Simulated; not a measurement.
How long does r²SCAN take for C5H3FN2?

C5H3FN2 (SMILES N#CC1=NC=C(F)C1) has 11 atoms, and is taken here as neutral and with spin multiplicity 1. A run at the r²SCAN-D4/def2-SVP level (127 basis functions) needed 2.0 s, on 2 threads of an Intel Xeon at 2.7 GHz. Every run below took under ten seconds.

Neighbour distances: C–F 1.33 Å, C–N 1.15 to 1.38 Å, C–C 1.35 to 1.51 Å, C–H 1.07 to 1.09 Å. Single points, computed with an electronic-structure code. Each one ran with 2 threads of an Intel Xeon at 2.7 GHz.

Method     Basis                     Energy (hartree)  Wall time  Notes
r²SCAN-D4  def2-SVP (127 functions)  −401.10070        2.0 s      no search from other starts
HF         STO-3G (43 functions)     −394.21305        0.30 s

No ratio is drawn from the two times, since the runs differ in settings.

The r²SCAN-D4/def2-SVP run was launched with:
    dft run input.yaml --threads 2 --pin off --max-ram 4350MiB --events-out events.jsonl --progress --plain --runs-dir runs

Each time is the wall time of a single run on a host shared with other jobs, which makes it rough. The program was a development build of December 2026, and later builds may differ in speed. Unless noted, its times include a search for a lower state from other starts. Results belong to these settings; their convergence is not shown here.
